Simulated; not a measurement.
# The cost of calculations on C2H5GeNa

C2H5GeNa (SMILES C=[CH][GeH2][Na]) has 9 atoms, and is taken here as neutral and with spin multiplicity 1. A run at the CCSD(T)/def2-SVP level (100 basis functions) took 17 s, on 2 threads of an Intel Xeon at 2.5 GHz (Skylake/Cascade Lake).

Neighbour distances include: Na–Ge 2.77 Å, Ge–C 1.97 Å, C–C 1.34 Å, Ge–H 1.56 Å. Single points, run with an electronic-structure code. Each one ran with 2 threads of an Intel Xeon at 2.5 GHz (Skylake/Cascade Lake).
- PBE0 (def2-TZVPD, 208 functions; also forces): 15 s; energy −2318.04751 hartree, HOMO–LUMO gap 3.40 eV, dipole 7.92 D
- MP2 (def2-TZVPP, 212 functions; 12 frozen orbitals): 11 s; energy −2316.62357 hartree, correlation energy −0.76429 hartree
- CCSD(T) (def2-SVP, 100 functions; 12 frozen orbitals): 17 s; energy −2316.01224 hartree, correlation energy −0.56388 hartree

No ratio to PBE0/def2-TZVPD is drawn for MP2/def2-TZVPP or CCSD(T)/def2-SVP, since the runs differ in settings.

Another geometry was used too. Neighbour distances include: Na–Ge 2.64 Å, Ge–C 1.98 Å, C–C 1.32 Å, Ge–H 1.55 Å. Single point, run with an electronic-structure code. Settings: def2-SVP (100 functions); no search from other starts. r²SCAN-D4 took 3.6 s on 2 threads of an Intel Xeon at 2.5 GHz (Skylake/Cascade Lake). Result: energy −2318.00737 hartree.

The CCSD(T)/def2-SVP run was launched with `dft run input.yaml --threads 2 --pin off --max-ram 4350MiB --events-out events.jsonl --progress --plain --runs-dir runs`.

Each time is the wall time of a single run on a host shared with other jobs, which makes it rough. The program was a development build of December 2026, and later builds may differ in speed. Unless noted, its times include a search for a lower state from other starts. Results belong to these settings; their convergence is not shown here.
